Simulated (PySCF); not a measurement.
# Timings for C5HClN2O2: revPBE and CAM-B3LYP

C5HClN2O2 (SMILES N#CC(=O)C(Cl)=C(O)C#N) has 11 atoms, and is taken here as neutral and with spin multiplicity 1. An NMR calculation at the CAM-B3LYP/pcSseg-1 level (182 basis functions) needed 29 s in PySCF, on 1 thread of an Arm Neoverse V1. Every run below took under a minute.

Neighbour distances include: C–Cl 1.75 Å, C–O 1.21 to 1.33 Å, C–N 1.14 Å, C–C 1.36 to 1.46 Å. NMR calculations, run with PySCF 2.14.0 (with in-house routines). Settings: pcSseg-1 (182 functions); density fitting.
- revPBE: 19 s on 1 thread of an AMD EPYC 9R45 (Zen 5); mean C shielding 52.1 ppm, mean H shielding 25.13 ppm, HOMO–LUMO gap 2.78 eV
- CAM-B3LYP: 29 s on 1 thread of an Arm Neoverse V1; mean C shielding 47.5 ppm, mean H shielding 25.11 ppm, HOMO–LUMO gap 6.98 eV

No ratio is drawn from the two times, since the runs differ in hardware.

Each time is the wall time of a single run on a host shared with other jobs, which makes it rough. Results belong to these settings; their convergence is not shown here.
